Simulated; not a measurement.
C3H7GaO2 at 3 levels of theory: results, times and hardware

C3H7GaO2 (SMILES [CH3][Ga]([OH])[CH2]C=O) has 13 atoms, and is taken here as neutral and with spin multiplicity 1. A run at the CCSD(T)/def2-SVP level (137 basis functions) finished in 70 s, on 2 threads of an Intel Xeon at 2.5 GHz (Skylake/Cascade Lake). Every run below took under five minutes.

Neighbour distances include: Ga–O 1.80 Å, Ga–C 1.96 to 2.03 Å, C–O 1.22 Å, C–C 1.49 Å. Single points, run with an electronic-structure code. Hardware for each run: 2 threads of an Intel Xeon at 2.5 GHz (Skylake/Cascade Lake).

Method   Basis                       Energy (hartree)  Correlation energy (hartree)  HOMO–LUMO gap (eV)  Dipole (D)  Wall time  Notes
PBE0     def2-SVPD (200 functions)   −2192.88138       –                             6.35                3.80        20 s       also forces
MP2      def2-TZVPP (301 functions)  −2192.00702       −1.21012                      –                   –           29 s       14 frozen orbitals
CCSD(T)  def2-SVP (137 functions)    −2191.29396       −1.06486                      –                   –           70 s       14 frozen orbitals

No ratio to PBE0/def2-SVPD is drawn for MP2/def2-TZVPP or CCSD(T)/def2-SVP, since the runs differ in settings.

The CCSD(T)/def2-SVP run was launched with:
    dft run input.yaml --threads 2 --pin off --max-ram 5220MiB --events-out events.jsonl --progress --plain --runs-dir runs

Times are wall-clock times, each measured once on a host shared with other jobs, which makes it rough. The times of the program are those of a development build of December 2026. Unless noted, its times include a search for a lower state from other starts. The results hold for the settings shown, and need not be converged.
